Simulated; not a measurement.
# The cost of calculations on Si3H6Cl2

Si3H6Cl2 (SMILES Cl[SiH2][SiH2][SiH2]Cl) has 11 atoms, and is taken here as neutral and with spin multiplicity 1. A run at the CCSD(T)/def2-SVP level (120 basis functions) finished in 7.8 s, on 2 threads of an Arm Neoverse V2. Every run below took under ten seconds.

Neighbour distances: Si–Cl 2.09 Å, Si–Si 2.36 Å, Si–H 1.49 to 1.50 Å. Single points, computed with an electronic-structure code. Each one ran with 2 threads of an Arm Neoverse V2.

| Method | Basis | Energy (hartree) | Correlation energy (hartree) | Wall time | Notes |
| --- | --- | --- | --- | --- | --- |
| MP2 | def2-TZVPP (294 functions) | −1790.19529 | −0.74520 | 7.8 s | 25 frozen orbitals |
| CCSD(T) | def2-SVP (120 functions) | −1789.47373 | −0.65157 | 7.8 s | 25 frozen orbitals |

No cost ratio is given, since the runs differ in settings.

Another geometry was used too. Neighbour distances: Si–Cl 2.03 Å, Si–Si 2.32 to 2.33 Å, Si–H 1.46 to 1.47 Å. Single point, computed with an electronic-structure code. Settings: def2-SVP (120 functions); no search from other starts. r²SCAN-D4 took 2.2 s on 2 threads of an Arm Neoverse V2. Result: energy −1791.87056 hartree, HOMO–LUMO gap 5.91 eV.

The CCSD(T)/def2-SVP run was launched with `dft run input.yaml --threads 2 --pin off --max-ram 5220MiB --events-out events.jsonl --progress --plain --runs-dir runs`.

Each time is the wall time of a single run on a shared host, where other jobs can slow it. The times of the program are those of a development build of December 2026. Unless noted, its times include a search for a lower state from other starts. The results hold for the settings shown, and need not be converged.
